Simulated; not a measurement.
# Timings for CHBMgS: HF and r²SCAN

CHBMgS has 5 atoms, and is taken here as neutral and with spin multiplicity 1. A run at the r²SCAN-D4/def2-SVP level (69 basis functions) needed 2.7 s, on 1 thread of an Arm Neoverse V1.

Neighbour distances include: C–S 1.84 Å, B–S 1.77 Å, Mg–C 2.07 Å, B–C 1.50 Å. Single points, computed with an electronic-structure code. Each run used 1 thread of an Arm Neoverse V1.

| Method | Basis | Energy (hartree) | Wall time | Notes |
| --- | --- | --- | --- | --- |
| r²SCAN-D4 | def2-SVP (69 functions) | −661.39206 | 2.7 s | no search from other starts |
| HF | STO-3G (29 functions) | −652.46915 | 0.16 s |  |

No ratio is drawn from the two times, since the runs differ in settings.

The r²SCAN-D4/def2-SVP run was launched with `dft run input.yaml --threads 1 --pin off --max-ram 2610MiB --events-out events.jsonl --progress --plain --runs-dir runs`.

Each time is the wall time of a single run on a host shared with other jobs, which makes it rough. The program was a development build of December 2026, and later builds may differ in speed. Unless noted, its times include a search for a lower state from other starts. The results hold for the settings shown, and need not be converged.
